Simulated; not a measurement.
# Timings for BN2H6OCl: revPBE and BHLYP

BN2H6OCl has 11 atoms, and is taken here as neutral and with spin multiplicity 1. A geometry optimisation at the BHLYP-D4/def2-SVP level (104 basis functions) needed 41 s, on 2 threads of an AMD EPYC 7R43 (Zen 3).

Neighbour distances at the start include: B–O 1.36 Å, B–N 1.41 to 1.49 Å, Cl–H 1.33 Å, O–H 0.95 Å. No bond of normal length joins BN2H5O and HCl, which come within 2.25 Å. Geometry optimisation, computed with an electronic-structure code. Settings: def2-SVP (104 functions). BHLYP-D4 took 41 s on 2 threads of an AMD EPYC 7R43 (Zen 3). Result: energy −673.12687 hartree, dipole 3.55 D.

Neighbour distances at the start include: B–O 1.41 Å, B–N 1.43 to 1.44 Å, Cl–H 1.34 Å, O–H 0.97 Å. No bond of normal length joins BN2H5O and HCl, which come within 2.20 Å. Geometry optimisation, run with an electronic-structure code. Settings: def2-SVP (104 functions). revPBE-D4 took 49 s on 2 threads of an Intel Xeon Platinum 8259CL (Cascade Lake). Result: energy −673.09613 hartree, dipole 3.30 D.

The BHLYP-D4 run was launched with `dft run input.yaml --threads 2 --pin off --max-ram 3072MiB --backend cpu --events-out ev --progress --plain --runs-dir out`.

Times are wall-clock times, each measured once on a shared host, where other jobs can slow it. The times of the program are those of a development build of December 2026. Unless noted, its times include a search for a lower state from other starts. Results belong to these settings; their convergence is not shown here.
